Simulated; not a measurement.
# How long does r²SCAN take for CaMg2?

The system is a crystal of composition CaMg2. A relaxation of cell and atoms at the r²SCAN level (6 atoms, 7×7×7 k mesh) took 20 s, on 2 threads of an Arm Neoverse V2.

Starting cell: 6 atoms, space group Fd-3m, edges of 6.141 Å, angles of 60°, 27.29 Å³ per atom. Relaxation of cell and atoms, computed with an electronic-structure code. Settings: plane waves to 500 eV with PAW; a 7×7×7 k mesh; no spin polarisation. r²SCAN took 20 s on 2 threads of an Arm Neoverse V2. Result: relaxed volume 28.27 Å³/atom, no gap.

Starting cell: 6 atoms, space group Fd-3m, edges of 5.924 Å, angles of 60°, 24.50 Å³ per atom. Relaxation of cell and atoms, computed with an electronic-structure code. Further output: fields on a grid. Settings: plane waves to 420 eV with PAW; a 4×4×4 k mesh; no spin polarisation. PBE took 14 s on 1 thread of an Intel Xeon Platinum 8259CL (Cascade Lake). Result: relaxed volume 28.34 Å³/atom, no gap.

The r²SCAN run was launched with `dft run input.yaml --threads 2 --pin off --max-ram 5120MiB --backend cpu --events-out ev --progress --plain --runs-dir out`.

Times are wall-clock times, each measured once on a shared host, where other jobs can slow it. The times of the program are those of a development build of December 2026. The results hold for the settings shown, and need not be converged.
